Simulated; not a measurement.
How long does HSE06 take for PbTe?

The system is a periodic cell of composition PbTe. A run at the HSE06 level (8 atoms, 4×4×4 k mesh) finished in 7.4 min, on one NVIDIA H100 GPU and 2 threads of an AMD EPYC 7R13 (Zen 3).

Cell: 8 atoms, edges of 7.972, 4.571 and 7.915 Å, angles of 90°, 36.05 Å³ per atom. Single points with forces, stress and bands on a path, computed with an electronic-structure code. Settings: plane waves to 420 eV with PAW; no spin polarisation.

Method  k mesh  Gap (eV)  Pressure (GPa)  Largest force (eV/Å)  Wall time  Hardware
PBEsol  4×6×4   0.03      −2.3            0.005                 34 s       2 threads, AMD EPYC 7R13 (Zen 3)
HSE06   4×4×4   0.56      −1.0            0.009                 7.4 min    1 × NVIDIA H100 + 2 threads, AMD EPYC 7R13 (Zen 3)

No ratio is drawn from the two times, since the runs differ in hardware and settings.

Starting cell: 8 atoms, edges of 7.835, 4.478 and 7.739 Å, angles of 90°, 33.95 Å³ per atom. Relaxation of cell and atoms, computed with an electronic-structure code. Settings: plane waves to 500 eV with PAW; a 4×6×4 k mesh; no spin polarisation. r²SCAN+rVV10 took 2.0 min on 2 threads of an AMD EPYC 7R13 (Zen 3). Result: relaxed volume 34.71 Å³/atom, gap 0.34 eV.

The r²SCAN+rVV10 run was launched with:
    dft run input.yaml --threads 2 --pin off --max-ram 20275MiB --backend cpu --events-out ev --progress --plain --runs-dir out

Each time is the wall time of a single run on a shared host, where other jobs can slow it. Other jobs may have used the GPU too. The times of the program are those of a development build of December 2026. Gaps are read on the k mesh, which can miss the band edges. The results hold for the settings shown, and need not be converged.
